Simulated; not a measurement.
C3H8ClPSi2 at 4 levels of theory: results, times and hardware

C3H8ClPSi2 (SMILES CC#C[SiH](Cl)P[SiH3]) has 15 atoms, and is taken here as neutral and with spin multiplicity 1. A run at the CCSD(T)/def2-SVP level (154 basis functions) took 8.1 s, on 4 threads of an Intel Xeon 6975P-C (Granite Rapids).

Neighbour distances include: Si–Cl 2.08 Å, Si–P 2.25 to 2.27 Å, Si–C 1.82 Å, C–C 1.22 to 1.45 Å. Single points, computed with an electronic-structure code. Each one ran with 4 threads of an Intel Xeon 6975P-C (Granite Rapids).

Method   Basis                       Energy (hartree)  Correlation energy (hartree)  HOMO–LUMO gap (eV)  Dipole (D)  Wall time  Notes
PBE0     def2-SVPD (223 functions)   −1498.51469       –                             6.54                3.38        3.9 s      also forces
MP2      def2-TZVPP (373 functions)  −1497.54286       −1.06267                      –                   –           6.9 s      23 frozen orbitals
CCSD(T)  def2-SVP (154 functions)    −1496.81981       −0.95223                      –                   –           8.1 s      23 frozen orbitals

No ratio to PBE0/def2-SVPD is drawn for MP2/def2-TZVPP or CCSD(T)/def2-SVP, since the runs differ in settings.

Another geometry was used too. Neighbour distances include: Si–Cl 2.03 Å, Si–P 2.23 to 2.24 Å, Si–C 1.85 Å, C–C 1.21 to 1.44 Å. Single point, run with an electronic-structure code. Settings: def2-SVP (154 functions); no search from other starts. r²SCAN-D4 took 1.1 s on 4 threads of an Intel Xeon 6975P-C (Granite Rapids). Result: energy −1498.98478 hartree.

The CCSD(T)/def2-SVP run was launched with:
    dft run input.yaml --threads 4 --pin off --max-ram 7830MiB --events-out events.jsonl --progress --plain --runs-dir runs

Each time is the wall time of a single run on a host shared with other jobs, which makes it rough. The times of the program are those of a development build of December 2026. Unless noted, its times include a search for a lower state from other starts. Results belong to these settings; their convergence is not shown here.
